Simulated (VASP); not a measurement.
# Cs2ScInBr6: results and run times by method

The system is a crystal of composition Cs2ScInBr6. A run at the r²SCAN level (10 atoms, 3×3×3 k mesh) finished in 27 min in VASP, with 1 MPI rank on an AMD EPYC 7R43 (Zen 3).

Cell: 10 atoms, space group Fm-3m, edges of 8.263 Å, angles of 60°, 39.89 Å³ per atom. Single points with forces and stress, computed with VASP 6.6.1. Settings: a 3×3×3 k mesh; no spin polarisation.
- PBEsol (plane waves to 500 eV with PAW (Br, Cs_sv, In_d, Sc_sv); also fields on a grid): 3.5 min with 1 MPI rank on an Intel Xeon Platinum 8481C (Sapphire Rapids); gap 2.54 eV, pressure −1.3 GPa, largest force 0.116 eV/Å
- r²SCAN (plane waves to 520 eV with PAW (Br, Cs_sv, In_d, Sc_sv)): 27 min with 1 MPI rank on an AMD EPYC 7R43 (Zen 3); gap 2.80 eV, pressure −0.6 GPa, largest force 0.050 eV/Å

No cost ratio is given, since the runs differ in hardware and settings. The time of r²SCAN includes a first step with PBE, which took 4.9 min.

Each step of the r²SCAN run was launched with `mpirun -np 1 vasp_std > vasp.out`.

Times are wall-clock times, each measured once on a host shared with other jobs, which makes it rough. Gaps are read on the k mesh, which can miss the band edges. Results belong to these settings; their convergence is not shown here.
